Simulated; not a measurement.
# How long does RPA@PBE take for Ca7?

Ca7 has 7 atoms, and is taken here with a charge of +1 and with spin multiplicity 2. A run at the RPA@PBE/def2-TZVP level (252 basis functions) took 45 s, on 4 threads of an Arm Neoverse V1, building on an earlier run. Every run below took under five minutes.

Neighbour distances: Ca–Ca 3.62 to 3.95 Å. Single points, computed with an electronic-structure code. Settings: unrestricted; no search from other starts. Hardware for each run: 4 threads of an Arm Neoverse V1.

| Method | Basis | Energy (hartree) | Correlation energy (hartree) | Wall time | Notes |
| --- | --- | --- | --- | --- | --- |
| LDA | def2-TZVP (252 functions) | −4730.03097 | – | 13 s | started from an earlier run |
| PBE | def2-TZVP (252 functions) | −4741.34560 | – | 69 s | started from an earlier run; also forces |
| r²SCAN | def2-TZVP (252 functions) | −4742.60601 | – | 3.0 min | started from an earlier run |
| HF | STO-3G (91 functions) | −4689.86729 | – | 4.4 s |  |
| PBE0 | def2-TZVP (252 functions) | −4741.64871 | – | 98 s | started from an earlier run |
| r²SCAN0 | def2-TZVP (252 functions) | −4742.60386 | – | 2.5 min | started from an earlier run |
| PBE-QIDH | def2-TZVP (252 functions) | −4740.92572 | – | 92 s | 35 frozen orbitals; started from an earlier run |
| MP2 | def2-TZVP (252 functions) | −4738.51205 | −1.39146 | 58 s | 35 frozen orbitals; started from an earlier run |
| RPA@PBE | def2-TZVP (252 functions) | −4739.34385 | −2.37195 | 45 s | 35 frozen orbitals; started from an earlier run |

No ratio to PBE/def2-TZVP is drawn for the higher levels, since the runs differ in settings. ⟨S²⟩ of the unrestricted determinant reaches 3.50, against 0.75 for a pure spin state.

The RPA@PBE/def2-TZVP run was launched with `dft run in.yaml --threads 4 --pin off --events-out ev --progress --plain --max-ram 4787MiB`.

Times are wall-clock times, each measured once on a shared host, where other jobs can slow it. The program was a development build of December 2026, and later builds may differ in speed. The results hold for the settings shown, and need not be converged.
